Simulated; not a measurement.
# How long does CCSD(T) take for C3H9F4NTi?

C3H9F4NTi has 18 atoms, and is taken here as neutral and with spin multiplicity 1. A run at the CCSD(T)/def2-TZVPP level took 37 s, on one NVIDIA H100 GPU and 4 threads of an AMD EPYC 7R13 (Zen 3). Every run below took under a minute.

Neighbour distances: Ti–F 1.74 to 1.75 Å, Ti–N 2.33 Å, C–N 1.46 Å, C–H 1.10 to 1.11 Å. Single points, run with an electronic-structure code. Settings: def2-TZVPP. Each run used one NVIDIA H100 GPU and 4 threads of an AMD EPYC 7R13 (Zen 3).

| Method | Energy (hartree) | Dipole (D) | Wall time | Notes |
| --- | --- | --- | --- | --- |
| PBE-D4 | −1423.09049 | 4.72 | 4.8 s | also forces |
| r²SCAN-D4 | −1423.61948 | 4.84 | 5.5 s | also forces |
| B3LYP-D4 | −1423.94396 | 4.93 | 3.6 s | also forces |
| PBE0-D4 | −1423.10655 | 4.96 | 7.8 s | also forces |
| ωB97M-V | −1423.64197 | 4.90 | 6.7 s | also forces |
| PBE-QIDH | −1422.91310 | – | 5.2 s |  |
| MP2 | −1422.18629 | – | 5.2 s |  |
| CCSD(T) | −1422.31021 | – | 37 s |  |

No ratio to PBE-D4 is drawn for the higher levels, because of different settings or a GPU on a shared host.

Times are wall-clock times, each measured once on a shared host, where other jobs can slow it. Other jobs may have used the GPU too. The program was a development build of December 2026, and later builds may differ in speed. Unless noted, its times include a search for a lower state from other starts. The results hold for the settings shown, and need not be converged.
